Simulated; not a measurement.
# MgTi7O15 at 3 levels of theory: results, times and hardware

The system is a supercell of composition MgTi7O15. A run at the HSE06 level (23 atoms, 1×1×1 shifted k mesh) took 13 s, on 8 threads of an Arm Neoverse V2. Every run below took under a minute.

Cell: 23 atoms, edges of 6.567, 6.567 and 5.927 Å, angles of 90°, 11.11 Å³ per atom. Single points with forces, run with an electronic-structure code. Settings: no spin polarisation. Hardware for each run: 8 threads of an Arm Neoverse V2.
- PBE (plane waves to 420 eV with PAW (an earlier set); 2×2×2 shifted mesh): 2.8 s; gap 2.73 eV, largest force 0.168 eV/Å
- r²SCAN (plane waves to 500 eV with PAW (an earlier set); 1×1×1 shifted mesh): 2.3 s; gap 3.12 eV, largest force 0.159 eV/Å
- HSE06 (plane waves to 420 eV with PAW (an earlier set); 1×1×1 shifted mesh): 13 s; gap 4.36 eV, largest force 0.507 eV/Å

No ratio to PBE is drawn for r²SCAN or HSE06, since the runs differ in settings.

The HSE06 run was launched with `dft run input.yaml --threads 8 --pin off --max-ram 19783MiB --backend cpu --events-out ev --progress --plain --runs-dir out`.

Times are wall-clock times, each measured once on a shared host, where other jobs can slow it. The times of the program are those of a development build of December 2026. Gaps lie between the cell's highest filled and lowest empty level on the k mesh. The 1×1×1 mesh is coarse, and a denser one would cost more. Results belong to these settings; their convergence is not shown here.
